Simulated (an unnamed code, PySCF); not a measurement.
# Timings for C2H2F3: BP86, MP2 and more

C2H2F3 (SMILES [CH2]C(F)(F)F) has 7 atoms, and is taken here as neutral and with spin multiplicity 2. A run at the MP2/def2-TZVPP level (183 basis functions) finished in 7.5 s in the unnamed code, on 1 thread of an Intel Xeon Platinum 8259CL (Cascade Lake).

Neighbour distances: C–F 1.36 to 1.37 Å, C–C 1.49 Å, C–H 1.10 Å. Single points, run with the unnamed code. Settings: unrestricted. Hardware for each run: 1 thread of an Intel Xeon Platinum 8259CL (Cascade Lake).
- PBE0 (def2-TZVPD, 212 functions; also forces): 13 s; energy −376.68075 hartree, dipole 2.32 D
- MP2 (def2-TZVPP, 183 functions; 5 frozen orbitals): 7.5 s; energy −376.38502 hartree, correlation energy −1.04242 hartree
- CCSD(T) (def2-SVP, 80 functions; 5 frozen orbitals): 24 s; energy −375.71689 hartree, correlation energy −0.83718 hartree

No ratio to PBE0/def2-TZVPD is drawn for MP2/def2-TZVPP or CCSD(T)/def2-SVP, since the runs differ in settings.

Another geometry was used too. Neighbour distances: C–F 1.34 Å, C–C 1.48 Å, C–H 1.09 Å. Single points, computed with PySCF 2.14.0 (with in-house routines). Settings: def2-TZVP (167 functions); unrestricted; density fitting. Each run used 1 thread of an Arm Neoverse V1.
- BP86-D3(BJ): energy −377.05286 hartree, dipole 1.98 D
- PBE0-D3(BJ): energy −376.68337 hartree, dipole 2.14 D

Another geometry was used too. Neighbour distances: C–F 1.34 to 1.36 Å, C–C 1.47 Å, C–H 1.07 Å. Single point, run with the unnamed code. Settings: def2-SVP (80 functions); unrestricted; no search from other starts. r²SCAN-D4 took 3.3 s on 1 thread of an Intel Xeon Platinum 8259CL (Cascade Lake). Result: energy −376.43407 hartree.

The MP2/def2-TZVPP run was launched with `dft run input.yaml --threads 1 --pin off --max-ram 2610MiB --events-out events.jsonl --progress --plain --runs-dir runs`.

Each time is the wall time of a single run on a host shared with other jobs, which makes it rough. The times of the unnamed code are those of a development build of December 2026. Unless noted, its times include a search for a lower state from other starts. The results hold for the settings shown, and need not be converged.
